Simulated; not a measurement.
# How long does r²SCAN take for GeSi3O8?

The system is a periodic cell of composition GeSi3O8. A run at the r²SCAN level (72 atoms, 1×1×1 shifted k mesh) finished in 12 s, on one NVIDIA H100 GPU and 2 threads of an AMD EPYC 7R13 (Zen 3).

Cell: 72 atoms, space group P1, edges of 9.923, 9.915 and 10.961 Å, angles of 90°, 90° and 120°, 12.97 Å³ per atom. Single point with forces, populations and analysis of states, computed with an electronic-structure code. Settings: plane waves to 500 eV with PAW; a 1×1×1 shifted k mesh; no spin polarisation; symmetry off. r²SCAN took 12 s on one NVIDIA H100 GPU and 2 threads of an AMD EPYC 7R13 (Zen 3). Result: gap 6.06 eV, largest force 0.264 eV/Å.

Starting cell: 72 atoms, space group P1, edges of 9.922, 9.922 and 11.009 Å, angles of 90°, 90° and 120°, 13.04 Å³ per atom. Relaxation of the atoms and part of the cell, computed with an electronic-structure code. Further output: populations and fields on a grid. Settings: plane waves to 420 eV with PAW; a 1×1×1 shifted k mesh; no spin polarisation; symmetry off. PBEsol took 22 s on one NVIDIA H100 GPU and 2 threads of an AMD EPYC 7R13 (Zen 3). Result: relaxed volume 12.97 Å³/atom, gap 5.26 eV.

The r²SCAN run was launched with `dft run in.yaml --threads 2 --pin off --max-ram 30400MiB --runs-dir r --events-out ev --progress --plain --backend cuda --devices 0, --max-vram 18GiB`.

Each time is the wall time of a single run on a host shared with other jobs, which makes it rough. Other jobs may have used the GPU too. The times of the program are those of a development build of December 2026. Gaps are read on the k mesh, which can miss the band edges. The 1×1×1 mesh is coarse, and a denser one would cost more. Results belong to these settings; their convergence is not shown here.
